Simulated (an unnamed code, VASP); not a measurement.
# How long does r²SCAN take for Ni19Al?

The system is a slab of composition Ni19Al. A relaxation of the atoms at the r²SCAN+rVV10 level (20 atoms, 12×12×1 k mesh) took 8.4 min in the unnamed code, on one NVIDIA H100 GPU and 2 threads of an AMD EPYC 7R13 (Zen 3).

Starting cell: 20 atoms, edges of 4.905, 4.905 and 20.009 Å, angles of 90°, 90° and 120°. Relaxation of the atoms, computed with the unnamed code. Further output: populations. Settings: plane waves to 500 eV with PAW (an earlier set); a 12×12×1 k mesh; spin-polarised. r²SCAN+rVV10 took 8.4 min on one NVIDIA H100 GPU and 2 threads of an AMD EPYC 7R13 (Zen 3). Result: no gap, net moment 13.06 μB.

Another structure of this composition: 20 atoms, edges of 4.898, 4.898 and 19.999 Å, angles of 90°, 90° and 120°. Single point with forces, stress and populations, run with VASP 6.6.1. Settings: plane waves to 520 eV with PAW (Al, Ni); a 9×9×1 k mesh; spin-polarised; PBEsol. Result: no gap, largest force 0.006 eV/Å, net moment 10.51 μB.

Times are wall-clock times, each measured once on a host shared with other jobs, which makes it rough. Other jobs may have used the GPU too. The times of the unnamed code are those of a development build of December 2026. With spin, its times can include a search for a lower state. Some runs may not have reached the lowest state. The results hold for the settings shown, and need not be converged.
